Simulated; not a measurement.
# Timings for Si2N: PBE, BCCD and more

Si2N has 3 atoms, and is taken here as neutral and with spin multiplicity 6, which need not be its ground state. A run at the BCCD/cc-pVDZ level (50 basis functions) finished in 74 s, on 1 thread of an Arm Neoverse N1. Every run below took under five minutes.

Neighbour distances: Si–Si 2.24 Å, Si–N 1.66 Å. Single points, computed with an electronic-structure code. Settings: unrestricted.

| Method | Basis | Energy (hartree) | Correlation energy (hartree) | Wall time | Hardware | Notes |
| --- | --- | --- | --- | --- | --- | --- |
| PBE | cc-pVDZ (50 functions) | −633.05337 | – | 19 s | 1 thread, Arm Neoverse N1 |  |
| revPBE | cc-pVDZ (50 functions) | −633.28130 | – | 21 s | 1 thread, Arm Neoverse N1 |  |
| r²SCAN | cc-pVDZ (50 functions) | −633.32546 | – | 74 s | 1 thread, Arm Neoverse N1 |  |
| HF | cc-pVDZ (50 functions) | −632.06689 | – | 11 s | 1 thread, Arm Neoverse N1 |  |
| B3LYP | cc-pVDZ (50 functions) | −633.42800 | – | 55 s | 1 thread, Arm Neoverse N1 |  |
| PBE0 | cc-pVDZ (50 functions) | −633.09590 | – | 29 s | 1 thread, Arm Neoverse N1 |  |
| ωB97M-V | cc-pVDZ (50 functions) | −633.34238 | – | 54 s | 1 thread, Arm Neoverse N1 |  |
| B2PLYP | cc-pVDZ (50 functions) | −633.09073 | – | 24 s | 1 thread, Arm Neoverse N1 | 11 frozen orbitals |
| MP2 | cc-pVDZ (50 functions) | −632.28330 | −0.21641 | 14 s | 1 thread, Arm Neoverse N1 | no frozen orbitals; also forces |
| RPA@PBE | cc-pVDZ (50 functions) | −632.47262 | −0.49697 | 24 s | 1 thread, Arm Neoverse N1 | 11 frozen orbitals |
| RPA@PBE | cc-pVTZ (98 functions) | −632.63051 | −0.61702 | 12 s | 1 × NVIDIA H100 + 2 threads, AMD EPYC 7R13 (Zen 3) | 11 frozen orbitals |
| BCCD | cc-pVDZ (50 functions) | −632.31752 | −0.25063 | 74 s | 1 thread, Arm Neoverse N1 | 11 frozen orbitals; also forces |

No ratio to PBE/cc-pVDZ is drawn for the higher levels, because of different hardware or settings or searches for a lower state. ⟨S²⟩ of the unrestricted determinant reaches 8.92, against 8.75 for a pure spin state.

The BCCD/cc-pVDZ run was launched with `dft run in.yaml --threads 1 --pin off --events-out ev --progress --plain --max-ram 2393MiB`.

Times are wall-clock times, each measured once on a shared host, where other jobs can slow it. Other jobs may have used the GPU too. The program was a development build of December 2026, and later builds may differ in speed. Unless noted, its times include a search for a lower state from other starts. Results belong to these settings; their convergence is not shown here.
